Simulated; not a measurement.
Timings for Ti7GeO15: PBE, HSE06 and more

The system is a supercell of composition Ti7GeO15. A run at the HSE06 level (23 atoms, 1×1×1 shifted k mesh) finished in 15 s, on 8 threads of an Arm Neoverse V2. Every run below took under a minute.

Cell: 23 atoms, edges of 6.567, 6.567 and 5.927 Å, angles of 90°, 11.11 Å³ per atom. Single points with forces, run with an electronic-structure code. Settings: no spin polarisation. Each run used 8 threads of an Arm Neoverse V2.

Method  Basis                         k mesh         Gap (eV)  Largest force (eV/Å)  Wall time
PBE     PAW (an earlier set), 420 eV  2×2×2 shifted  2.17      0.205                 2.4 s
r²SCAN  PAW (an earlier set), 500 eV  1×1×1 shifted  2.69      0.523                 2.2 s
HSE06   PAW (an earlier set), 420 eV  1×1×1 shifted  3.72      0.585                 15 s

No ratio to PBE is drawn for r²SCAN or HSE06, since the runs differ in settings.

The HSE06 run was launched with:
    dft run input.yaml --threads 8 --pin off --max-ram 19783MiB --backend cpu --events-out ev --progress --plain --runs-dir out

Times are wall-clock times, each measured once on a host shared with other jobs, which makes it rough. The program was a development build of December 2026, and later builds may differ in speed. Gaps lie between the cell's highest filled and lowest empty level on the k mesh. The 1×1×1 mesh is coarse, and a denser one would cost more. Results belong to these settings; their convergence is not shown here.
